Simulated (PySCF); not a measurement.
C8H12B at 3 levels of theory: results, times and hardware

C8H12B (SMILES C=C[B-](C=C)(C=C)C=C) has 21 atoms, and is taken here with a charge of −1 and with spin multiplicity 1. An NMR calculation at the PBE0/pcSseg-1 level (213 basis functions) took 94 s in PySCF, on 1 thread of an Intel Xeon at 2.5 GHz. Every run below took under five minutes.

Neighbour distances: C–C 1.34 Å, B–C 1.62 to 1.63 Å, C–H 1.10 to 1.11 Å. NMR calculations, run with PySCF 2.14.0 (with in-house routines). Settings: pcSseg-1 (213 functions); density fitting. Hardware for each run: 1 thread of an Intel Xeon at 2.5 GHz.

Method   Mean C shielding (ppm)  Mean H shielding (ppm)  HOMO–LUMO gap (eV)  Wall time  Notes
PBE0     36.3                    25.50                   6.86                94 s       continuum solvent, methanol
WP04     27.7                    26.33                   5.93                96 s       continuum solvent, chloroform
ωB97X-D  36.2                    25.71                   10.47               2.2 min    continuum solvent, chloroform

No ratio to PBE0 is drawn for WP04 or ωB97X-D, since the runs differ in settings.

Times are wall-clock times, each measured once on a host shared with other jobs, which makes it rough. Results belong to these settings; their convergence is not shown here.
